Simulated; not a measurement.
# C3HBeZn: results and run times by method

C3HBeZn has 6 atoms, and is taken here as neutral and with spin multiplicity 2. A run at the r²SCAN-D4/def2-SVP level (87 basis functions) needed 2.6 s, on 2 threads of an Intel Xeon Platinum 8375C (Ice Lake).

Neighbour distances: C–C 1.38 to 1.48 Å, Be–C 1.65 Å, C–H 1.08 Å. No bond of normal length joins C3HBe and Zn, which come within 2.63 Å. Single points, run with an electronic-structure code. Settings: unrestricted. Hardware for each run: 2 threads of an Intel Xeon Platinum 8375C (Ice Lake).
- r²SCAN-D4 (def2-SVP, 87 functions; no search from other starts): 2.6 s; energy −1908.36270 hartree
- HF (STO-3G, 39 functions): 13 s; energy −1884.40933 hartree

No cost ratio is given, since the runs differ in settings. ⟨S²⟩ of the unrestricted determinant reaches 2.75, against 0.75 for a pure spin state.

The r²SCAN-D4/def2-SVP run was launched with `dft run input.yaml --threads 2 --pin off --max-ram 4350MiB --events-out events.jsonl --progress --plain --runs-dir runs`.

Each time is the wall time of a single run on a shared host, where other jobs can slow it. The program was a development build of December 2026, and later builds may differ in speed. Unless noted, its times include a search for a lower state from other starts. The results hold for the settings shown, and need not be converged.
